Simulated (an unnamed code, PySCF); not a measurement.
The cost of calculations on C6H7B2F

C6H7B2F (SMILES C=CB1C=CB(F)C=C1) has 16 atoms, and is taken here as neutral and with spin multiplicity 1. A run at the CCSD(T)/def2-SVP level (161 basis functions) took 65 s in the unnamed code, on 4 threads of an Arm Neoverse V1.

Neighbour distances: B–F 1.33 Å, C–C 1.35 Å, B–C 1.55 to 1.57 Å, C–H 1.10 Å. Single points, run with the unnamed code. Each run used 4 threads of an Arm Neoverse V1.

Method   Basis                       Energy (hartree)  Correlation energy (hartree)  Wall time  Notes
MP2      def2-TZVPP (377 functions)  −381.63783        −1.36332                      15 s       9 frozen orbitals
CCSD(T)  def2-SVP (161 functions)    −381.06254        −1.21787                      65 s       9 frozen orbitals

No cost ratio is given, since the runs differ in settings.

Another geometry was used too. Neighbour distances: B–F 1.33 Å, C–C 1.33 to 1.34 Å, B–C 1.55 to 1.56 Å, C–H 1.08 to 1.09 Å. NMR calculation with field gradients and a triplet excitation, computed with PySCF 2.14.0 (with in-house routines). Settings: pcSseg-1 (188 functions); density fitting; PBE0. Result: mean C shielding 25.6 ppm, mean H shielding 24.32 ppm, HOMO–LUMO gap 4.44 eV.

Neighbour distances: B–F 1.33 Å, C–C 1.33 to 1.34 Å, B–C 1.55 to 1.56 Å, C–H 1.08 to 1.09 Å. Single point, run with the unnamed code. Settings: def2-SVP (161 functions); no search from other starts. r²SCAN-D4 took 2.4 s on 4 threads of an Arm Neoverse V1. Result: energy −381.91076 hartree.

The CCSD(T)/def2-SVP run was launched with:
    dft run input.yaml --threads 4 --pin off --max-ram 7830MiB --events-out events.jsonl --progress --plain --runs-dir runs

Times are wall-clock times, each measured once on a shared host, where other jobs can slow it. The times of the unnamed code are those of a development build of December 2026. Unless noted, its times include a search for a lower state from other starts. Results belong to these settings; their convergence is not shown here.
